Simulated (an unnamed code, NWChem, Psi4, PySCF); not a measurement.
# C4H6S: results and run times by method

C4H6S (SMILES C1=CSCC1) has 11 atoms, and is taken here as neutral and with spin multiplicity 1. A run at the CCSD(T)/def2-SVP level (104 basis functions) needed 27 s in the unnamed code, on 1 thread of an Intel Xeon 6975P-C (Granite Rapids).

Neighbour distances: C–S 1.75 to 1.82 Å, C–C 1.33 to 1.53 Å, C–H 1.08 to 1.10 Å. Single points, computed with the unnamed code. Settings: def2-SVP (104 functions). Hardware for each run: 1 thread of an Intel Xeon 6975P-C (Granite Rapids).

| Method | Energy (hartree) | Correlation energy (hartree) | HOMO–LUMO gap (eV) | Wall time | Notes |
| --- | --- | --- | --- | --- | --- |
| PBE | −553.58239 | – | 4.10 | 5.1 s |  |
| SVWN5 | −551.14684 | – | 4.00 | 3.3 s |  |
| r²SCAN | −553.84118 | – | 4.47 | 8.1 s |  |
| HF | −552.22886 | – | 12.59 | 2.8 s |  |
| B3LYP | −553.98148 | – | 5.77 | 6.0 s |  |
| HSE06 | −553.62372 | – | 5.40 | 6.3 s |  |
| ωB97M-V | −553.86388 | – | 10.49 | 36 s |  |
| B2PLYP | −553.64060 | – | – | 9.0 s | 9 frozen orbitals |
| MP2 | −552.90063 | −0.67177 | – | 3.9 s | 9 frozen orbitals |
| RPA@PBE | −553.28837 | −1.09681 | – | 8.7 s | 9 frozen orbitals |
| CCSD(T) | −552.97837 | −0.74951 | – | 27 s | 9 frozen orbitals |

At the same numerical settings on the same kind of machine, B2PLYP took about 1.8 times as long as PBE, MP2 about 0.77 times and RPA@PBE about 1.7 times. A ratio under one can come from fewer iterations or a quieter host. No ratio to PBE is drawn for CCSD(T), since the runs differ in settings. MP2 gives 90 % of the correlation energy of CCSD(T).

The geometry is the same as above. Single points, run with Psi4 1.11. Settings: def2-SVP (104 functions).

| Method | Energy (hartree) | Correlation energy (hartree) | HOMO–LUMO gap (eV) | Dipole (D) | Hardware | Notes |
| --- | --- | --- | --- | --- | --- | --- |
| PBE | −553.58239 | – | 4.10 | 1.40 | 1 thread, Intel Xeon 6975P-C (Granite Rapids) | also forces |
| r²SCAN | −553.84121 | – | 4.47 | 1.55 | 1 thread, Intel Xeon 6975P-C (Granite Rapids) | also forces |
| HF | −552.22886 | – | 12.59 | 1.70 | 1 thread, Intel Xeon Platinum 8259CL (Cascade Lake) | also forces |
| M06-2X | −553.86966 | – | 8.22 | 1.53 | 1 thread, Intel Xeon 6975P-C (Granite Rapids) | also forces |
| B2PLYP | −553.64051 | – | – | – | 1 thread, Intel Xeon Platinum 8488C (Sapphire Rapids) | 9 frozen orbitals; density fitting for correlation |
| MP2 | −552.90063 | −0.67177 | – | – | 1 thread, Intel Xeon Platinum 8259CL (Cascade Lake) | 9 frozen orbitals |
| MP3 | −552.94464 | −0.71578 | – | – | 1 thread, AMD EPYC 9R14 (Zen 4) | 9 frozen orbitals |
| CCSD(T) | −552.97837 | −0.74951 | – | – | 1 thread, Intel Xeon 6975P-C (Granite Rapids) | 9 frozen orbitals |

MP2 gives 90 % of the correlation energy of CCSD(T).

The geometry is the same as above. Single points, computed with NWChem 7.3.0.

| Method | Basis | Energy (hartree) | Correlation energy (hartree) | HOMO–LUMO gap (eV) | Dipole (D) | Hardware | Notes |
| --- | --- | --- | --- | --- | --- | --- | --- |
| BLYP | 6-311G** (134 functions) | −554.16720 | – | – | 1.59 | 1 thread, Intel Xeon 6975P-C (Granite Rapids) | also forces |
| r²SCAN | def2-SVP (104 functions) | −553.84116 | – | 4.47 | 1.55 | 1 thread, Intel Xeon 6975P-C (Granite Rapids) | also forces |
| HF | def2-SVP (104 functions) | −552.22886 | – | 12.59 | 1.70 | 1 thread, Intel Xeon 6975P-C (Granite Rapids) | also forces |
| B3LYP | def2-SVP (104 functions) | −553.98148 | – | – | 1.40 | 1 thread, Intel Xeon 6975P-C (Granite Rapids) | also forces |
| B2PLYP | def2-SVP (104 functions) | −553.64060 | – | – | – | 1 thread, Intel Xeon Platinum 8488C (Sapphire Rapids) | 9 frozen orbitals |
| MP2 | def2-SVP (104 functions) | −552.90063 | −0.67177 | – | – | 1 thread, Intel Xeon Platinum 8259CL (Cascade Lake) | 9 frozen orbitals; also forces |
| CCSD(T) | def2-SVP (104 functions) | −552.97837 | −0.74951 | – | – | 1 thread, AMD EPYC 9R14 (Zen 4) | 9 frozen orbitals |

On like hardware and at like settings, B3LYP/def2-SVP took about as long as r²SCAN/def2-SVP. No ratio to r²SCAN/def2-SVP is drawn for B2PLYP/def2-SVP, MP2/def2-SVP or CCSD(T)/def2-SVP, since the runs differ in hardware and settings. MP2/def2-SVP gives 90 % of the correlation energy of CCSD(T)/def2-SVP.

The geometry is the same as above. Single points, run with PySCF 2.14.0. Settings: def2-SVP (104 functions). Each one ran with 1 thread of an Intel Xeon at 2.7 GHz.

| Method | Energy (hartree) | Correlation energy (hartree) | HOMO–LUMO gap (eV) | Dipole (D) | Notes |
| --- | --- | --- | --- | --- | --- |
| PBE | −553.58239 | – | 4.10 | 1.40 |  |
| r²SCAN | −553.84117 | – | 4.47 | 1.55 |  |
| HF | −552.22886 | – | 12.59 | 1.70 | also forces |
| PBE0 | −553.64038 | – | 6.18 | 1.53 |  |
| CCSD(T) | −552.97837 | −0.74951 | – | – | 9 frozen orbitals |

The CCSD(T)/def2-SVP (unnamed code) run was launched with `dft run run.yaml --threads 1 --pin off --max-ram 3480MiB --events-out events.jsonl --progress --plain --runs-dir runs`.

Times are wall-clock times, each measured once on a host shared with other jobs, which makes it rough. The times of the unnamed code are those of a development build of December 2026. Unless noted, its times include a search for a lower state from other starts. The results hold for the settings shown, and need not be converged.
